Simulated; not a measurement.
# How long does r²SCAN take for BSiHOCl?

BSiHOCl (SMILES O=[Si+]BCl) has 5 atoms, and is taken here with a charge of +1 and with spin multiplicity 1. A run at the r²SCAN-D4/def2-SVP level (69 basis functions) took 0.90 s, on 1 thread of an Intel Xeon 6975P-C (Granite Rapids).

Neighbour distances: B–Cl 1.67 Å, Si–O 1.49 Å, B–Si 1.97 Å, B–H 1.18 Å. Single points, run with an electronic-structure code. Hardware for each run: 1 thread of an Intel Xeon 6975P-C (Granite Rapids).
- r²SCAN-D4 (def2-SVP, 69 functions; no search from other starts): 0.90 s; energy −849.61987 hartree, HOMO–LUMO gap 3.26 eV
- HF (STO-3G, 29 functions): 0.12 s; energy −838.72612 hartree

No ratio is drawn from the two times, since the runs differ in settings.

The r²SCAN-D4/def2-SVP run was launched with `dft run input.yaml --threads 1 --pin off --max-ram 2610MiB --events-out events.jsonl --progress --plain --runs-dir runs`.

Each time is the wall time of a single run on a host shared with other jobs, which makes it rough. The times of the program are those of a development build of December 2026. Unless noted, its times include a search for a lower state from other starts. Results belong to these settings; their convergence is not shown here.
